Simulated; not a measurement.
# C3H4FNSi at 11 levels of theory: results, times and hardware

C3H4FNSi (SMILES C=C[SiH](F)C#N) has 10 atoms, and is taken here as neutral and with spin multiplicity 1. A run at the CCSD(T)/def2-TZVPP level (253 basis functions) finished in 2.9 min, on 4 threads of an Arm Neoverse V2. Every run below took under five minutes.

Neighbour distances include: Si–F 1.59 Å, Si–C 1.84 to 1.85 Å, C–N 1.15 Å, C–C 1.33 Å. Single points, run with an electronic-structure code. Hardware for each run: 4 threads of an Arm Neoverse V2.

| Method | Basis | Energy (hartree) | Correlation energy (hartree) | HOMO–LUMO gap (eV) | Dipole (D) | Wall time | Notes |
| --- | --- | --- | --- | --- | --- | --- | --- |
| LDA | def2-TZVPP (253 functions) | −557.64192 | – | 5.29 | – | 1.2 s |  |
| BLYP-D4 | def2-TZVPP (253 functions) | −560.92547 | – | 5.31 | – | 2.2 s |  |
| B97M-V | def2-TZVPP (253 functions) | −560.85731 | – | 5.79 | – | 9.5 s |  |
| r²SCAN-D4 | def2-TZVPP (253 functions) | −560.80450 | – | 5.75 | 3.89 | 4.9 s | also forces |
| CAM-B3LYP-D4 | def2-TZVPP (253 functions) | −560.87602 | – | 9.99 | – | 3.3 s |  |
| HSE06-D4 | def2-TZVPP (253 functions) | −560.52834 | – | 6.69 | – | 3.3 s |  |
| PBE0-D4 | def2-TZVPP (253 functions) | −560.54866 | – | 7.48 | – | 3.0 s |  |
| PBE-QIDH | def2-TZVPP (253 functions) | −560.42138 | – | – | – | 6.0 s | 10 frozen orbitals |
| MP2 | def2-QZVPP (475 functions) | −560.04536 | −1.09003 | – | – | 23 s | 10 frozen orbitals |
| RPA@PBE | def2-TZVPP (253 functions) | −560.48009 | −1.61158 | – | – | 6.0 s | 10 frozen orbitals |
| CCSD(T) | def2-TZVPP (253 functions) | −560.02232 | −1.08796 | – | – | 2.9 min | 10 frozen orbitals |

On like hardware and at like settings, PBE-QIDH/def2-TZVPP took about 4.8 times as long as LDA/def2-TZVPP, RPA@PBE/def2-TZVPP about 4.8 times and CCSD(T)/def2-TZVPP about 140 times. No ratio to LDA/def2-TZVPP is drawn for r²SCAN-D4/def2-TZVPP or MP2/def2-QZVPP, since the runs differ in settings.

The CCSD(T)/def2-TZVPP run was launched with `dft run in.yaml --threads 4 --pin off --events-out ev --progress --plain --max-ram 10444MiB`.

Times are wall-clock times, each measured once on a host shared with other jobs, which makes it rough. The times of the program are those of a development build of December 2026. Unless noted, its times include a search for a lower state from other starts. The results hold for the settings shown, and need not be converged.
